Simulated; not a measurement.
Timings for Be2CdSb2: PBEsol and r²SCAN

The system is a crystal of composition Be2CdSb2. A relaxation of cell and atoms at the r²SCAN+rVV10 level (5 atoms, 8×8×8 k mesh) took 82 s, on 2 threads of an AMD EPYC 7R13 (Zen 3).

Starting cell: 5 atoms, space group I4/mmm, edges of 6.055 Å, angles of 137.6°, 137.6° and 61.5°, 19.97 Å³ per atom. Relaxation of cell and atoms, run with an electronic-structure code. Further output: fields on a grid. Settings: plane waves to 500 eV with PAW; an 8×8×8 k mesh; no spin polarisation. r²SCAN+rVV10 took 82 s on 2 threads of an AMD EPYC 7R13 (Zen 3). Result: relaxed volume 20.36 Å³/atom, no gap.

Starting cell: 10 atoms, space group P1, edges of 6.103, 6.064 and 12.167 Å, angles of 137.6°, 137.8° and 60.8°, 20.20 Å³ per atom. Relaxation of cell and atoms, run with an electronic-structure code. Settings: plane waves to 420 eV with PAW; a 4×4×4 k mesh; no spin polarisation. PBEsol took 2.1 min on one NVIDIA H100 GPU and 2 threads of an AMD EPYC 7R13 (Zen 3). Result: relaxed volume 19.75 Å³/atom, no gap.

The r²SCAN+rVV10 run was launched with:
    dft run input.yaml --threads 2 --pin off --max-ram 29491MiB --backend cpu --events-out ev --progress --plain --runs-dir out

Each time is the wall time of a single run on a host shared with other jobs, which makes it rough. Other jobs may have used the GPU too. The program was a development build of December 2026, and later builds may differ in speed. Results belong to these settings; their convergence is not shown here.
